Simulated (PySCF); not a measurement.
# The cost of calculations on C5H7F

C5H7F (SMILES CCC1=CC1F) has 13 atoms, and is taken here as neutral and with spin multiplicity 1. An NMR calculation at the B3LYP/pcSseg-1 level (137 basis functions) finished in 14 s in PySCF, on 1 thread of an Intel Xeon Platinum 8488C (Sapphire Rapids). Every run below took under a minute.

Neighbour distances: C–F 1.38 Å, C–C 1.31 to 1.52 Å, C–H 1.09 to 1.10 Å. NMR calculations, computed with PySCF 2.14.0 (with in-house routines). Settings: pcSseg-1 (137 functions); density fitting.

| Method | Mean C shielding (ppm) | Mean H shielding (ppm) | HOMO–LUMO gap (eV) | Wall time | Hardware |
| --- | --- | --- | --- | --- | --- |
| KT2 | 112.6 | 28.15 | 5.73 | 28 s | 1 thread, Intel Xeon Platinum 8488C (Sapphire Rapids) |
| PBE | 106.1 | 28.17 | 5.58 | 24 s | 1 thread, Intel Xeon Platinum 8488C (Sapphire Rapids) |
| B3LYP | 105.5 | 28.37 | 7.57 | 14 s | 1 thread, Intel Xeon Platinum 8488C (Sapphire Rapids) |
| PBE0 | 111.2 | 28.26 | 8.04 | 9.9 s | 1 thread, Arm Neoverse V2 |

On like hardware and at like settings, B3LYP took about 0.57 times as long as PBE. A ratio under one can come from fewer iterations or a quieter host. No ratio to PBE is drawn for PBE0, since the runs differ in hardware.

Each time is the wall time of a single run on a host shared with other jobs, which makes it rough. The results hold for the settings shown, and need not be converged.
